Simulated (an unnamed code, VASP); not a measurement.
# In6Ga2P8 at 2 levels of theory: results, times and hardware

The system is an interface cell of composition In6Ga2P8. A run at the HSE06+SOC level (16 atoms, 3×4×1 k mesh) finished in 48 s in the unnamed code, on one NVIDIA GB300 GPU and 8 threads of an Arm Neoverse V2.

Cell: 16 atoms, edges of 6.316, 3.833 and 14.777 Å, angles of 90°. Single point with forces, populations and analysis of states, computed with the unnamed code. Settings: plane waves to 420 eV with PAW; a 3×4×1 k mesh; noncollinear spin. HSE06+SOC took 48 s on one NVIDIA GB300 GPU and 8 threads of an Arm Neoverse V2. Result: gap 0.94 eV, largest force 0.051 eV/Å.

The cell is the same as above. Single point with forces and stress, computed with VASP 6.6.1. Settings: plane waves to 400 eV with PAW (Ga_d, In_d, P); a 4×6×2 k mesh; no spin polarisation; PBEsol with 1 MPI rank on an Intel Xeon Platinum 8375C (Ice Lake). Result: gap 0.13 eV, largest force 0.015 eV/Å.

The HSE06+SOC run was launched with `dft run in.yaml --threads 8 --pin off --max-ram 118750MiB --runs-dir r --events-out ev --progress --plain --backend cuda --devices 0,`.

Times are wall-clock times, each measured once on a shared host, where other jobs can slow it. Other jobs may have used the GPU too. The times of the unnamed code are those of a development build of December 2026. With spin, its times can include a search for a lower state. Gaps lie between the cell's highest filled and lowest empty level on the k mesh. The results hold for the settings shown, and need not be converged.
